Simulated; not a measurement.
# Ge3O3 at 11 levels of theory: results, times and hardware

Ge3O3 has 6 atoms, and is taken here as neutral and with spin multiplicity 1. A run at the CCSD(T)/def2-SVP level (138 basis functions) took 28 s, on 4 threads of an Arm Neoverse V1, building on an earlier run. Every run below took under a minute.

Neighbour distances: Ge–O 1.80 Å. Single points, computed with an electronic-structure code. Settings: no search from other starts. Hardware for each run: 4 threads of an Arm Neoverse V1.

| Method | Basis | Energy (hartree) | Correlation energy (hartree) | HOMO–LUMO gap (eV) | Wall time | Notes |
| --- | --- | --- | --- | --- | --- | --- |
| PBE-D4 | def2-TZVP (237 functions) | −6455.80880 | – | 3.23 | 3.8 s | started from an earlier run; also forces |
| revPBE-D4 | def2-TZVP (237 functions) | −6456.43091 | – | 3.25 | 3.0 s | started from an earlier run |
| r²SCAN-D4 | def2-TZVP (237 functions) | −6456.82484 | – | 3.55 | 6.5 s | started from an earlier run |
| HF | 6-31G (108 functions) | −6449.80340 | – | 10.33 | 1.1 s |  |
| B3LYP-D4 | 6-31G (108 functions) | −6455.92121 | – | 4.56 | 2.1 s |  |
| CAM-B3LYP-D4 | def2-TZVP (237 functions) | −6457.26865 | – | 7.42 | 7.0 s | started from an earlier run |
| PBE0-D4 | def2-TZVP (237 functions) | −6455.93805 | – | 5.11 | 7.5 s | started from an earlier run |
| B2PLYP | def2-TZVP (237 functions) | −6455.73153 | – | – | 10 s | 30 frozen orbitals; started from an earlier run |
| MP2 | def2-TZVP (237 functions) | −6452.33961 | −1.37682 | – | 6.5 s | 30 frozen orbitals; started from an earlier run |
| RPA@PBE | def2-TZVP (237 functions) | −6452.87542 | −2.04402 | – | 7.5 s | 30 frozen orbitals; started from an earlier run |
| CCSD(T) | def2-SVP (138 functions) | −6451.06994 | −1.19453 | – | 28 s | 30 frozen orbitals; started from an earlier run |

On like hardware and at like settings, B3LYP-D4/6-31G took about 1.9 times as long as HF/6-31G. No ratio to HF/6-31G is drawn for the other higher levels, since the runs differ in settings.

The CCSD(T)/def2-SVP run was launched with `dft run in.yaml --threads 4 --pin off --events-out ev --progress --plain --max-ram 4787MiB`.

Each time is the wall time of a single run on a shared host, where other jobs can slow it. The program was a development build of December 2026, and later builds may differ in speed. Results belong to these settings; their convergence is not shown here.
